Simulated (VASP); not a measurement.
# ReBi at 2 levels of theory: results, times and hardware

The system is a crystal of composition ReBi. A run at the r²SCAN level (4 atoms, 10×10×6 k mesh) took 7.9 min in VASP, with 1 MPI rank on an AMD EPYC (Zen 5). Every run below took under ten minutes.

Cell: 4 atoms, space group P6_3/mmc, edges of 4.561, 4.561 and 5.053 Å, angles of 90°, 90° and 120°, 22.76 Å³ per atom. Single points with forces and stress, run with VASP 6.6.1. Settings: plane waves to 520 eV with PAW (Bi_d, Re); no spin polarisation. Each run used 1 MPI rank on an AMD EPYC (Zen 5).

| Method | k mesh | Gap (eV) | Pressure (GPa) | Wall time |
| --- | --- | --- | --- | --- |
| PBE | 12×12×8 | none | 0.1 | 3.9 min |
| r²SCAN | 10×10×6 | none | −3.1 | 7.9 min |

No ratio is drawn from the two times, since the runs differ in settings. The time of r²SCAN includes a first step with PBE, which took 90 s.

Each step of the r²SCAN run was launched with `mpirun -np 1 vasp_std > vasp.out`.

Each time is the wall time of a single run on a shared host, where other jobs can slow it. The results hold for the settings shown, and need not be converged.
